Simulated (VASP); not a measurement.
# What PBE and PBE0 cost for BaCaSnH

The system is a crystal of composition BaCaSnH. A run at the PBE0 level (4 atoms, 3×3×2 k mesh) needed 7.7 min in VASP, with 1 MPI rank on an Intel Xeon 6975P-C (Granite Rapids). Every run below took under ten minutes.

Cell: 4 atoms, space group P3m1, edges of 4.807, 4.807 and 5.446 Å, angles of 90°, 90° and 60°, 27.25 Å³ per atom. Single points with forces and stress, run with VASP 6.6.1. Settings: no spin polarisation.
- PBE (plane waves to 500 eV with PAW (Ba_sv, Ca_sv, H, Sn_d); 8×8×6 mesh): 2.9 min with 1 MPI rank on an Intel Xeon; no gap, pressure 10.5 GPa, largest force 4.085 eV/Å
- PBE0 (plane waves to 520 eV with PAW (Ba_sv, Ca_sv, H, Sn_d); 3×3×2 mesh): 7.7 min with 1 MPI rank on an Intel Xeon 6975P-C (Granite Rapids); no gap, pressure 10.9 GPa, largest force 4.354 eV/Å

No cost ratio is given, since the runs differ in hardware and settings. The forces show that the atoms are well away from equilibrium. The time of PBE0 includes a first step with PBE, which took 11 s.

Each step of the PBE0 run was launched with `mpirun -np 1 vasp_std > vasp.out`.

Each time is the wall time of a single run on a shared host, where other jobs can slow it. The 3×3×2 mesh is coarse, and a denser one would cost more. Results belong to these settings; their convergence is not shown here.
